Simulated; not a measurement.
How long does HSE06 take for Al48AsO70?

The system is a supercell of composition Al48AsO70 with a charge of −1 per cell. A run at the HSE06 level (119 atoms, 1×1×1 shifted k mesh) took 22 s, on one NVIDIA GB200 GPU and 8 threads of an Arm Neoverse V2. Every run below took under a minute.

Cell: 119 atoms, edges of 9.548, 9.548 and 13.014 Å, angles of 90°, 90° and 120°, 8.63 Å³ per atom. Single point with forces, populations and analysis of states, computed with an electronic-structure code. Settings: plane waves to 420 eV with PAW; a 1×1×1 shifted k mesh; no spin polarisation; symmetry off. HSE06 took 22 s on one NVIDIA GB200 GPU and 8 threads of an Arm Neoverse V2. Result: gap 4.65 eV, largest force 0.176 eV/Å.

Starting cell: 119 atoms, edges of 9.548, 9.548 and 13.014 Å, angles of 90°, 90° and 120°, 8.63 Å³ per atom. Its atoms' positions may differ from those above. Relaxation of the atoms, computed with an electronic-structure code. Further output: populations. Settings: plane waves to 420 eV with PAW; a 1×1×1 shifted k mesh; no spin polarisation; symmetry off. PBEsol took 8.6 s on one NVIDIA GB200 GPU and 8 threads of an Arm Neoverse V2. Result: gap 3.50 eV.

The HSE06 run was launched with:
    dft run in.yaml --threads 8 --pin off --max-ram 118750MiB --runs-dir r --events-out ev --progress --plain --backend cuda --devices 0, --max-vram 170GiB

Each time is the wall time of a single run on a host shared with other jobs, which makes it rough. Other jobs may have used the GPU too. The program was a development build of December 2026, and later builds may differ in speed. Gaps lie between the cell's highest filled and lowest empty level on the k mesh. The 1×1×1 mesh is coarse, and a denser one would cost more. The results hold for the settings shown, and need not be converged.
